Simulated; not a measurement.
# How long does r²SCAN take for NiSi?

The system is a periodic cell of composition NiSi. A run at the r²SCAN level (32 atoms, 3×2×3 k mesh) finished in 13 s, on 8 threads of an AMD EPYC 9R14 (Zen 4).

Cell: 32 atoms, space group Pnma, edges of 8.324 Å, angles of 103.8°, 131.8° and 95.5°, 12.22 Å³ per atom. Single points with forces and stress, run with an electronic-structure code. Settings: a 3×2×3 k mesh; no spin polarisation.

| Method | Basis | Gap (eV) | Pressure (GPa) | Largest force (eV/Å) | Wall time | Hardware |
| --- | --- | --- | --- | --- | --- | --- |
| LDA | PAW (an earlier set), 420 eV | none | −10.4 | 0.169 | 5.2 s | 8 threads, AMD EPYC 9R14 (Zen 4) |
| PBEsol | PAW (an earlier set), 420 eV | none | −5.9 | 0.078 | 5.8 s | 8 threads, AMD EPYC 9R14 (Zen 4) |
| r²SCAN | PAW (an earlier set), 500 eV | none | −4.6 | 0.096 | 13 s | 8 threads, AMD EPYC 9R14 (Zen 4) |
| r²SCAN | PAW (an earlier set), 500 eV | none | −4.6 | 0.096 | 19 s | 1 × NVIDIA H100 + 2 threads, AMD EPYC 7R13 (Zen 3) |

No ratio to LDA is drawn for r²SCAN (CPU) or r²SCAN (GPU), since the runs differ in hardware or settings.

The r²SCAN (CPU) run was launched with `dft run input.yaml --threads 8 --pin off --max-ram 18841MiB --backend cpu --events-out ev --progress --plain --runs-dir out`.

Each time is the wall time of a single run on a shared host, where other jobs can slow it. Other jobs may have used the GPU too. The times of the program are those of a development build of December 2026. The results hold for the settings shown, and need not be converged.
